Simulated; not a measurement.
CH4O2Si at 11 levels of theory: results, times and hardware

CH4O2Si has 8 atoms, and is taken here as neutral and with spin multiplicity 1. A run at the CCSD(T)/def2-TZVPP level (191 basis functions) took 17 s, on 2 threads of an Arm Neoverse V2. Every run below took under a minute.

Neighbour distances include: Si–O 1.67 Å, Si–C 2.15 Å, C–O 1.43 Å, Si–H 1.48 Å. Single points, computed with an electronic-structure code. Each one ran with 2 threads of an Arm Neoverse V2.

Method      Basis                       Energy (hartree)  Correlation energy (hartree)  HOMO–LUMO gap (eV)  Dipole (D)  Wall time  Notes
LDA         def2-TZVPP (191 functions)  −477.97582        –                             4.84                –           1.0 s
revPBE-D4   def2-TZVPP (191 functions)  −480.47246        –                             5.12                –           1.6 s
B97M-V      def2-TZVPP (191 functions)  −480.46097        –                             5.71                –           8.5 s
r²SCAN-D4   def2-TZVPP (191 functions)  −480.45919        –                             5.78                0.29        4.0 s      also forces
HSE06-D4    def2-TZVPP (191 functions)  −480.23924        –                             6.69                –           2.5 s
PBE0-D4     def2-TZVPP (191 functions)  −480.25494        –                             7.47                –           2.1 s
r²SCANh-D4  def2-TZVPP (191 functions)  −480.44682        –                             6.65                –           4.0 s
PBE-QIDH    def2-TZVPP (191 functions)  −480.14288        –                             –                   –           3.9 s      8 frozen orbitals
MP2         def2-QZVPP (361 functions)  −479.82094        −0.80727                      –                   –           13 s       8 frozen orbitals
RPA@PBE     def2-TZVPP (191 functions)  −480.14231        −1.20041                      –                   –           3.4 s      8 frozen orbitals
CCSD(T)     def2-TZVPP (191 functions)  −479.79678        −0.80171                      –                   –           17 s       8 frozen orbitals

With matching settings and hardware, PBE-QIDH/def2-TZVPP took about 3.9 times as long as LDA/def2-TZVPP, RPA@PBE/def2-TZVPP about 3.4 times and CCSD(T)/def2-TZVPP about 17 times. No ratio to LDA/def2-TZVPP is drawn for r²SCAN-D4/def2-TZVPP or MP2/def2-QZVPP, since the runs differ in settings.

The CCSD(T)/def2-TZVPP run was launched with:
    dft run in.yaml --threads 2 --pin off --events-out ev --progress --plain --max-ram 4352MiB

Times are wall-clock times, each measured once on a host shared with other jobs, which makes it rough. The times of the program are those of a development build of December 2026. Unless noted, its times include a search for a lower state from other starts. The results hold for the settings shown, and need not be converged.
